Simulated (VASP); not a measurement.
# Timings for Sb6: PBE, HSE06 and more

The system is a slab of composition Sb6. A run at the HSE06 level (6 atoms, 3×3×1 k mesh) finished in 25 min in VASP, with 1 MPI rank on an AMD EPYC (Zen 5).

Cell: 6 atoms, edges of 7.085, 7.085 and 21.250 Å, angles of 90°, 90° and 120°. Single points with forces and stress, run with VASP 6.6.1. Settings: no spin polarisation.

| Method | Basis | k mesh | Gap (eV) | Largest force (eV/Å) | Wall time | Hardware |
| --- | --- | --- | --- | --- | --- | --- |
| PBE | PAW (Sb), 400 eV | 6×6×1 | 1.31 | 0.352 | 14 min | 1 MPI rank, virtual AMD Turin |
| r²SCAN+rVV10 | PAW (Sb), 440 eV | 6×6×1 | 1.55 | 0.116 | 24 min | 1 MPI rank, Intel Xeon 6975P-C (Granite Rapids) |
| HSE06 | PAW (Sb), 400 eV | 3×3×1 | 1.84 | 0.247 | 25 min | 1 MPI rank, AMD EPYC (Zen 5) |

No ratio to PBE is drawn for r²SCAN+rVV10 or HSE06, since the runs differ in hardware and settings. The times of r²SCAN+rVV10 and HSE06 include a first step with PBE, which took 4.3 min and 2.0 min. A busy host probably lengthened the run of PBE.

Each step of the HSE06 run was launched with `mpirun -np 1 vasp_std > vasp.out`.

Each time is the wall time of a single run on a host shared with other jobs, which makes it rough. Gaps lie between the cell's highest filled and lowest empty level on the k mesh. Results belong to these settings; their convergence is not shown here.
